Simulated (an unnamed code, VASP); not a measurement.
# How long does r²SCAN take for Rb4Ga4H8?

The system is a disordered cell of composition Rb4Ga4H8. A run at the r²SCAN level (16 atoms, 3×3×3 shifted k mesh) finished in 1.8 min in the unnamed code, on 2 threads of an Arm Neoverse N1, building on an earlier run.

Cell: 16 atoms, edges of 7.169, 7.065 and 7.437 Å, angles of 63.3°, 90.4° and 89.2°, 21.03 Å³ per atom. Single point with forces, stress, DOS, populations and fields on a grid, computed with the unnamed code. Settings: plane waves to 500 eV with PAW; a 3×3×3 shifted k mesh; no spin polarisation; started from an earlier run. r²SCAN took 1.8 min on 2 threads of an Arm Neoverse N1. Result: no gap, pressure −0.7 GPa, largest force 3.170 eV/Å.

The forces show that the atoms are well away from equilibrium.

Another structure of this composition: 16 atoms, edges of 8.049, 7.047 and 6.910 Å, angles of 85.2°, 68.3° and 90.6°, 22.66 Å³ per atom. Single point with forces and stress, computed with VASP 6.6.1. Settings: plane waves to 400 eV with PAW (Ga_d, H, Rb_sv); a 2×2×3 k mesh; no spin polarisation; PBE. Result: no gap, pressure 1.0 GPa, largest force 3.549 eV/Å.

The forces show that the atoms are well away from equilibrium.

The r²SCAN run was launched with `dft run input.yaml --threads 2 --pin off --max-ram 2560MiB --backend cpu --events-out ev --progress --plain --runs-dir out`.

Times are wall-clock times, each measured once on a host shared with other jobs, which makes it rough. The unnamed code was a development build of December 2026, and later builds may differ in speed. The results hold for the settings shown, and need not be converged.
